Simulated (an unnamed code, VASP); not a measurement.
# Zn: results and run times by method

The system is a periodic cell of composition Zn. A run at the HSE06 level (1 atom, 1×1×1 k mesh) finished in 23 min in VASP, with 1 MPI rank on an Intel Xeon Platinum 8259CL (Cascade Lake).

Cell: 1 atom, edges of 14.000, 14.400 and 14.800 Å, angles of 90°. Single points with populations, computed with VASP 6.6.1. Settings: a 1×1×1 k mesh; spin-polarised; symmetry off.

| Method | Basis | Gap (eV) | Wall time | Hardware | Notes |
| --- | --- | --- | --- | --- | --- |
| PBE | PAW (Zn), 520 eV | 4.87 | 11 min | 1 MPI rank, Intel Xeon Platinum 8259CL (Cascade Lake) |  |
| r²SCAN | PAW (Zn), 440 eV | 5.39 | 13 min | 1 MPI rank, Intel Xeon | also fields on a grid |
| HSE06 | PAW (Zn), 520 eV | 5.44 | 23 min | 1 MPI rank, Intel Xeon Platinum 8259CL (Cascade Lake) |  |
| r²SCAN0 | PAW (Zn), 440 eV | 6.56 | 11 min | 1 MPI rank, Intel Xeon | also fields on a grid |
| r²SCANh | PAW (Zn), 440 eV | 5.87 | 13 min | 1 MPI rank, Intel Xeon | also fields on a grid |

With matching settings and hardware, r²SCANh took about as long as r²SCAN. No ratio to r²SCAN is drawn for HSE06, since the runs differ in hardware and settings. The gap is 0.57 eV wider with HSE06 than with PBE. The times of r²SCAN, HSE06, r²SCAN0 and r²SCANh include a first step with PBE, which took 2.8 min, 9.4 min, 3.1 min and 3.0 min.

The cell is the same as above. Single points, computed with the unnamed code. Settings: a 1×1×1 k mesh; spin-polarised; symmetry off. Hardware for each run: 4 threads of an Arm Neoverse V1.

| Method | Basis | Gap (eV) | Notes |
| --- | --- | --- | --- |
| PBE | PAW (another set), 420 eV | 4.86 | also fields on a grid |
| r²SCAN | PAW (another set), 500 eV | 5.50 |  |
| r²SCAN0 | PAW (another set), 500 eV | 6.64 |  |

No ratio to PBE is drawn for r²SCAN or r²SCAN0, since the runs differ in settings.

Each step of the HSE06 run was launched with `mpirun -np 1 vasp_gam > vasp.out`.

Each time is the wall time of a single run on a host shared with other jobs, which makes it rough. Gaps lie between the cell's highest filled and lowest empty level on the k mesh. Some runs may not have reached the lowest state. The results hold for the settings shown, and need not be converged.
